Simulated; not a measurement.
# Timings for C28H24S6Si2: PBE, RPA@PBE and more

C28H24S6Si2 (SMILES C[Si](C)(C)C#Cc1cc2sc(-c3cc4sc(-c5cc6sc(C#C[Si](C)(C)C)cc6s5)cc4s3)cc2s1) has 60 atoms, and is taken here as neutral and with spin multiplicity 1. A run at the RPA@PBE/def2-SVP level (656 basis functions) finished in 12 s, on one NVIDIA H100 GPU and 2 threads of an AMD EPYC 7R13 (Zen 3), building on an earlier run.

Neighbour distances: C–S 1.74 to 1.78 Å, Si–C 1.85 to 1.89 Å, C–C 1.24 to 1.44 Å, C–H 1.10 to 1.11 Å. Single points, run with an electronic-structure code. Settings: no search from other starts. Hardware for each run: one NVIDIA H100 GPU and 2 threads of an AMD EPYC 7R13 (Zen 3).

| Method | Basis | Energy (hartree) | Correlation energy (hartree) | HOMO–LUMO gap (eV) | Wall time | Notes |
| --- | --- | --- | --- | --- | --- | --- |
| PBE-D4 | def2-SVP (656 functions) | −4045.25879 | – | 1.63 | 13 s | density fitting; started from an earlier run |
| r²SCAN-D4 | def2-SVP (656 functions) | −4047.05242 | – | 1.75 | 12 s | density fitting; started from an earlier run |
| HF | 6-31G (404 functions) | −4036.36545 | – | 7.01 | 4.2 s | density fitting |
| B3LYP-D4 | 6-31G (404 functions) | −4049.13319 | – | 2.60 | 4.6 s | density fitting |
| CAM-B3LYP-D4 | def2-SVP (656 functions) | −4047.32070 | – | 4.66 | 8.0 s | density fitting; started from an earlier run |
| HSE06-D4 | def2-SVP (656 functions) | −4045.46550 | – | 2.19 | 12 s | density fitting; started from an earlier run |
| MP2 | def2-SVP (656 functions) | −4040.18769 | −4.69106 | – | 12 s | 68 frozen orbitals; started from an earlier run |
| RPA@PBE | def2-SVP (656 functions) | −4042.52422 | −7.30788 | – | 12 s | 68 frozen orbitals; started from an earlier run |

No ratio to PBE-D4/def2-SVP is drawn for the higher levels, because of different settings or a start from an earlier run.

The RPA@PBE/def2-SVP run was launched with `dft run in.yaml --threads 2 --pin off --events-out ev --progress --plain --max-ram 32768MiB --backend cuda --devices 0, --max-vram 18GiB`.

Each time is the wall time of a single run on a shared host, where other jobs can slow it. Other jobs may have used the GPU too. The program was a development build of December 2026, and later builds may differ in speed. The results hold for the settings shown, and need not be converged.
